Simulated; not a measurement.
# The cost of calculations on CH2F3LiSi

CH2F3LiSi has 8 atoms, and is taken here as neutral and with spin multiplicity 3, which need not be its ground state. A run at the PBE0/def2-TZVPD level (235 basis functions) finished in 35 s, on 1 thread of an Arm Neoverse V1. Every run below took under a minute.

Neighbour distances include: Si–F 1.62 to 1.71 Å, Si–C 1.76 Å, Li–Si 2.53 Å, Li–F 1.86 Å. Single point, run with an electronic-structure code. Settings: def2-TZVPD (235 functions); unrestricted. PBE0 took 35 s on 1 thread of an Arm Neoverse V1. Result: energy −635.61918 hartree.

Another geometry was used too. Neighbour distances include: Si–F 1.59 to 1.68 Å, Si–C 1.82 Å, Li–Si 2.55 Å, Li–F 1.94 Å. Single point, run with an electronic-structure code. Settings: def2-SVP (93 functions); unrestricted; no search from other starts. r²SCAN-D4 took 8.1 s on 1 thread of an Arm Neoverse V1. Result: energy −635.36799 hartree.

The PBE0/def2-TZVPD run was launched with `dft run input.yaml --threads 1 --pin off --max-ram 2610MiB --events-out events.jsonl --progress --plain --runs-dir runs`.

Each time is the wall time of a single run on a shared host, where other jobs can slow it. The times of the program are those of a development build of December 2026. Unless noted, its times include a search for a lower state from other starts. The results hold for the settings shown, and need not be converged.
